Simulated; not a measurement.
# The cost of calculations on Cd15ZnS16

The system is a periodic cell of composition Cd15ZnS16. A run at the HSE06 level (64 atoms, 1×1×1 k mesh) finished in 27 s, on one NVIDIA GB200 GPU and 8 threads of an Arm Neoverse V2. Every run below took under a minute.

Cell: 64 atoms, edges of 11.589 Å, angles of 90°, 24.32 Å³ per atom. Single point with forces, populations and analysis of states, computed with an electronic-structure code. Settings: plane waves to 420 eV with PAW; a 1×1×1 k mesh; no spin polarisation. HSE06 took 27 s on one NVIDIA GB200 GPU and 8 threads of an Arm Neoverse V2. Result: gap 2.24 eV, largest force 0.084 eV/Å.

Starting cell: 64 atoms, space group P1, edges of 11.593 Å, angles of 90°, 24.34 Å³ per atom. Relaxation of the atoms and part of the cell, computed with an electronic-structure code. Further output: populations. Settings: plane waves to 420 eV with PAW; a 1×1×1 shifted k mesh; no spin polarisation; symmetry off. PBEsol took 4.3 s on one NVIDIA GB200 GPU and 8 threads of an Arm Neoverse V2. Result: relaxed volume 24.32 Å³/atom, gap 2.04 eV.

The HSE06 run was launched with `dft run in.yaml --threads 8 --pin off --max-ram 118750MiB --runs-dir r --events-out ev --progress --plain --backend cuda --devices 0, --max-vram 170GiB`.

Each time is the wall time of a single run on a shared host, where other jobs can slow it. Other jobs may have used the GPU too. The times of the program are those of a development build of December 2026. Gaps are read on the k mesh, which can miss the band edges. Results belong to these settings; their convergence is not shown here.
